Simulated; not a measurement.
# The cost of calculations on CH3AlMg

CH3AlMg (SMILES [CH2]1[MgH-][Al+]1) has 6 atoms, and is taken here as neutral and with spin multiplicity 1. A run at the r²SCAN-D4/def2-SVP level (65 basis functions) took 1.1 s, on 2 threads of an Arm Neoverse V1.

Neighbour distances include: Mg–Al 2.79 Å, Al–C 1.91 Å, Mg–C 2.17 Å, Mg–H 1.68 Å. Single points, computed with an electronic-structure code. Hardware for each run: 2 threads of an Arm Neoverse V1.
- r²SCAN-D4 (def2-SVP, 65 functions; no search from other starts): 1.1 s; energy −482.09290 hartree
- HF (STO-3G, 26 functions): 0.10 s; energy −475.15796 hartree

No ratio is drawn from the two times, since the runs differ in settings.

The r²SCAN-D4/def2-SVP run was launched with `dft run input.yaml --threads 2 --pin off --max-ram 4350MiB --events-out events.jsonl --progress --plain --runs-dir runs`.

Each time is the wall time of a single run on a host shared with other jobs, which makes it rough. The program was a development build of December 2026, and later builds may differ in speed. Unless noted, its times include a search for a lower state from other starts. Results belong to these settings; their convergence is not shown here.
